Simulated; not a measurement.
# Be5Te4 at 3 levels of theory: results, times and hardware

Be5Te4 has 9 atoms, and is taken here as neutral and with spin multiplicity 3, which need not be its ground state. A run at the PBE0-D4/def2-TZVP level (295 basis functions) finished in 43 s, on 4 threads of an Arm Neoverse V2. Every run below took under a minute.

Neighbour distances: Be–Te 2.24 to 2.58 Å, Be–Be 2.20 to 2.31 Å. Single points, run with an electronic-structure code. Settings: def2-TZVP (295 functions); unrestricted; no search from other starts; core potential. Each one ran with 4 threads of an Arm Neoverse V2.

| Method | Energy (hartree) | Wall time | Notes |
| --- | --- | --- | --- |
| PBE-D4 | −1145.95207 | 11 s | started from an earlier run |
| BHLYP-D4 | −1145.84834 | 44 s | started from an earlier run |
| PBE0-D4 | −1146.05005 | 43 s |  |

No ratio to PBE-D4 is drawn for BHLYP-D4 or PBE0-D4, because of different settings or a start from an earlier run.

The PBE0-D4 run was launched with `dft run in.yaml --threads 4 --pin off --events-out ev --progress --plain --max-ram 6963MiB`.

Times are wall-clock times, each measured once on a host shared with other jobs, which makes it rough. The program was a development build of December 2026, and later builds may differ in speed. Results belong to these settings; their convergence is not shown here.
